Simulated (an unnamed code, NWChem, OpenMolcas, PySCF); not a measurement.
# CH4AlNO: results and run times by method

CH4AlNO has 8 atoms, and is taken here as neutral and with spin multiplicity 1. A run at the CCSD(T)/def2-SVPD level (119 basis functions) finished in 46 s in the unnamed code, on 1 thread of an Arm Neoverse V2.

Neighbour distances include: Al–O 1.73 Å, Al–N 1.76 Å, Al–C 2.24 Å, C–O 1.42 Å. Single points, run with the unnamed code.

| Method | Basis | Energy (hartree) | Correlation energy (hartree) | HOMO–LUMO gap (eV) | Wall time | Hardware | Notes |
| --- | --- | --- | --- | --- | --- | --- | --- |
| BLYP | def2-SVPD (119 functions) | −412.71111 | – | 4.41 | 8.4 s | 1 thread, Arm Neoverse V2 |  |
| PBE | def2-SVPD (119 functions) | −412.42514 | – | 4.44 | 7.8 s | 1 thread, Arm Neoverse V2 |  |
| r²SCAN | def2-SVPD (119 functions) | −412.64005 | – | 5.04 | 15 s | 1 thread, Arm Neoverse V2 |  |
| HF | def2-SVPD (119 functions) | −411.26546 | – | 11.71 | 4.8 s | 1 thread, Arm Neoverse V2 |  |
| B3LYP | def2-SVPD (119 functions) | −412.78253 | – | 6.04 | 9.9 s | 1 thread, Arm Neoverse V2 |  |
| PBE0 | def2-SVPD (119 functions) | −412.45488 | – | 6.48 | 9.3 s | 1 thread, Arm Neoverse V2 |  |
| ωB97M-V | def2-SVPD (119 functions) | −412.68300 | – | 10.13 | 76 s | 1 thread, Arm Neoverse V2 |  |
| MP2 | def2-SVPD (119 functions) | −411.84123 | −0.57577 | – | 5.4 s | 1 thread, Arm Neoverse V2 | 8 frozen orbitals |
| CCSD(T) | def2-SVPD (119 functions) | −411.88919 | −0.62373 | – | 46 s | 1 thread, Arm Neoverse V2 | 8 frozen orbitals |
| CCSDT | ANO-RCC-MB (28 functions) | −411.98109 | −0.22196 | – | 3.9 s | 1 thread, AMD EPYC 9R14 (Zen 4) | 8 frozen orbitals; scalar-relativistic; low accuracy setting |

With matching settings and hardware, ωB97M-V/def2-SVPD took about 9.7 times as long as PBE/def2-SVPD, and MP2/def2-SVPD about 0.69 times. A ratio under one can come from fewer iterations or a quieter host. No ratio to PBE/def2-SVPD is drawn for r²SCAN/def2-SVPD, CCSD(T)/def2-SVPD or CCSDT/ANO-RCC-MB, since the runs differ in hardware or settings. MP2/def2-SVPD gives 92 % of the correlation energy of CCSD(T)/def2-SVPD.

The geometry is the same as above. Single point, run with PySCF 2.14.0. Settings: pc-2 (180 functions), G₀W₀@BP86 on 1 thread of an AMD EPYC 7R43 (Zen 3). Result: HOMO–LUMO gap 9.70 eV.

The GW gap is that between quasiparticle levels.

The geometry is the same as above. Single points, run with OpenMolcas 26.06. Settings: def2-SVPD (119 functions). Each one ran with 1 thread of an Intel Xeon 6975P-C (Granite Rapids).

| Method | Energy (hartree) | Correlation energy (hartree) | HOMO–LUMO gap (eV) | Dipole (D) | Notes |
| --- | --- | --- | --- | --- | --- |
| PBE | −412.42514 | – | 4.44 | 1.91 | also forces |
| r²SCAN | −412.64005 | – | 5.04 | 1.95 | also forces |
| HF | −411.26546 | – | 11.71 | 2.19 | also forces |
| PBE0 | −412.45488 | – | 6.48 | 2.00 | also forces |
| B2PLYP | −412.48346 | – | – | – | 8 frozen orbitals |
| MP2 | −411.84123 | −0.57577 | – | – | 8 frozen orbitals |
| CCSD(T) | −411.88919 | −0.62373 | – | – | 8 frozen orbitals; Cholesky decomposition |

The geometry is the same as above. Single points with forces, computed with NWChem 7.3.0. Settings: def2-SVPD (119 functions). Each run used 1 thread of an Intel Xeon 6975P-C (Granite Rapids).

| Method | Energy (hartree) | Correlation energy (hartree) | HOMO–LUMO gap (eV) | Dipole (D) | Notes |
| --- | --- | --- | --- | --- | --- |
| PBE | −412.42514 | – | 4.44 | 1.91 |  |
| HF | −411.26546 | – | 11.71 | 2.19 |  |
| B3LYP | −412.78253 | – | 6.03 | 2.00 |  |
| MP2 | −411.84123 | −0.57577 | – | – | 8 frozen orbitals |

The CCSD(T)/def2-SVPD (unnamed code) run was launched with `dft run run.yaml --threads 1 --pin off --max-ram 3480MiB --events-out events.jsonl --progress --plain --runs-dir runs`.

Each time is the wall time of a single run on a host shared with other jobs, which makes it rough. The times of the unnamed code are those of a development build of December 2026. Unless noted, its times include a search for a lower state from other starts. Results belong to these settings; their convergence is not shown here.
